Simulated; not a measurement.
# What HF and r²SCAN cost for CH3AlMg

CH3AlMg has 6 atoms, and is taken here as neutral and with spin multiplicity 1. A run at the r²SCAN-D4/def2-SVP level (65 basis functions) finished in 1.2 s, on 2 threads of an Arm Neoverse V1.

Neighbour distances: Mg–Al 2.56 Å, Al–C 1.89 Å, Al–H 1.69 Å, C–H 1.11 to 1.12 Å. Single points, run with an electronic-structure code. Each one ran with 2 threads of an Arm Neoverse V1.
- r²SCAN-D4 (def2-SVP, 65 functions; no search from other starts): 1.2 s; energy −482.02821 hartree
- HF (STO-3G, 26 functions): 0.10 s; energy −475.02124 hartree

No ratio is drawn from the two times, since the runs differ in settings.

The r²SCAN-D4/def2-SVP run was launched with `dft run input.yaml --threads 2 --pin off --max-ram 4350MiB --events-out events.jsonl --progress --plain --runs-dir runs`.

Times are wall-clock times, each measured once on a host shared with other jobs, which makes it rough. The program was a development build of December 2026, and later builds may differ in speed. Unless noted, its times include a search for a lower state from other starts. Results belong to these settings; their convergence is not shown here.
